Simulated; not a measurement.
# What HF and r²SCAN cost for CH2NSn

CH2NSn (SMILES [CH]1=[N][SnH]1) has 5 atoms, and is taken here as neutral and with spin multiplicity 2. A run at the r²SCAN-D4/def2-SVP level (64 basis functions) took 2.6 s, on 1 thread of an Intel Xeon Platinum 8259CL (Cascade Lake). Every run below took under ten seconds.

Neighbour distances include: Sn–N 2.36 Å, Sn–C 2.41 Å, C–N 1.20 Å, Sn–H 1.83 Å. Single points, run with an electronic-structure code. Settings: unrestricted. Each one ran with 1 thread of an Intel Xeon Platinum 8259CL (Cascade Lake).

| Method | Basis | Energy (hartree) | Wall time | Notes |
| --- | --- | --- | --- | --- |
| r²SCAN-D4 | def2-SVP (64 functions) | −308.22930 | 2.6 s | no search from other starts; core potential |
| HF | STO-3G (39 functions) | −6055.47020 | 2.4 s |  |

No cost ratio is given, since the runs differ in settings. ⟨S²⟩ of the unrestricted determinant reaches 0.91, against 0.75 for a pure spin state.

The r²SCAN-D4/def2-SVP run was launched with `dft run input.yaml --threads 1 --pin off --max-ram 2610MiB --events-out events.jsonl --progress --plain --runs-dir runs`.

Times are wall-clock times, each measured once on a shared host, where other jobs can slow it. The times of the program are those of a development build of December 2026. Unless noted, its times include a search for a lower state from other starts. Results belong to these settings; their convergence is not shown here.
